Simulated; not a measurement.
# What r²SCAN0 and B2PLYP cost for C2H7BSe

C2H7BSe has 11 atoms, and is taken here with a charge of +1 and with spin multiplicity 2. A run at the B2PLYP/def2-SVPD level (157 basis functions) needed 11 s, on 4 threads of an Arm Neoverse V2. Every run below took under five minutes.

Neighbour distances include: C–Se 1.79 Å, B–Se 2.01 Å, B–C 1.47 to 1.70 Å, Se–H 1.67 Å. The geometry need not be a minimum. Single point with forces, computed with an electronic-structure code. Settings: aug-pcseg-2 (358 functions); unrestricted. r²SCAN0-D3(BJ)-ATM took 2.4 min on 4 threads of an Arm Neoverse V2. Result: energy −2506.39246 hartree.

Another geometry was used too. Neighbour distances include: C–Se 1.77 Å, B–Se 2.25 Å, B–C 1.17 to 1.38 Å, Se–H 1.49 Å. No bond of normal length joins C2H4BSe, H, H and H, which come within 1.45 Å. The geometry need not be a minimum. Single point, run with an electronic-structure code. Settings: def2-SVPD (157 functions); unrestricted. B2PLYP (12 frozen orbitals) took 11 s on 4 threads of an Arm Neoverse V2. Result: energy −2505.26002 hartree.

The B2PLYP/def2-SVPD run was launched with `dft run in.yaml --threads 4 --pin off --events-out ev --progress --plain --max-ram 10444MiB`.

Each time is the wall time of a single run on a host shared with other jobs, which makes it rough. The times of the program are those of a development build of December 2026. Unless noted, its times include a search for a lower state from other starts. The results hold for the settings shown, and need not be converged.
